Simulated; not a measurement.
What PBE and CCSDT(Q) cost for CHAlP

CHAlP has 4 atoms, and is taken here with a charge of +1 and with spin multiplicity 5, which need not be its ground state. A run at the CCSDT(Q)/cc-pVDZ level (55 basis functions) needed 51 s, on 1 thread of an Arm Neoverse V1.

Neighbour distances: Al–P 2.15 Å, Al–C 1.90 Å, P–H 1.44 Å. Single points, run with an electronic-structure code. Settings: cc-pVDZ (55 functions); unrestricted. Hardware for each run: 1 thread of an Arm Neoverse V1.

Method    Energy (hartree)  Correlation energy (hartree)  Wall time  Notes
PBE       −621.62292        –                             1.8 s
r²SCAN    −621.90341        –                             5.5 s      also forces
HF        −620.70255        –                             0.97 s
B3LYP     −622.00562        –                             2.4 s
BHLYP     −621.95778        –                             2.5 s
r²SCANh   −621.89944        –                             5.5 s
B2PLYP    −621.68163        –                             3.1 s      11 frozen orbitals
RPA@PBE   −621.06525        −0.39333                      3.5 s      11 frozen orbitals
CCSD(T)   −620.93978        −0.23724                      8.0 s      11 frozen orbitals; also forces
CCSDT(Q)  −620.94212        −0.23957                      51 s       11 frozen orbitals

No ratio to PBE is drawn for the higher levels, because of different settings or searches for a lower state. CCSDT(Q) lies 2.34 millihartree below CCSD(T).

The CCSDT(Q) run was launched with:
    dft run in.yaml --threads 1 --pin off --events-out ev --progress --plain --max-ram 2393MiB

Times are wall-clock times, each measured once on a shared host, where other jobs can slow it. The times of the program are those of a development build of December 2026. Unless noted, its times include a search for a lower state from other starts. Results belong to these settings; their convergence is not shown here.
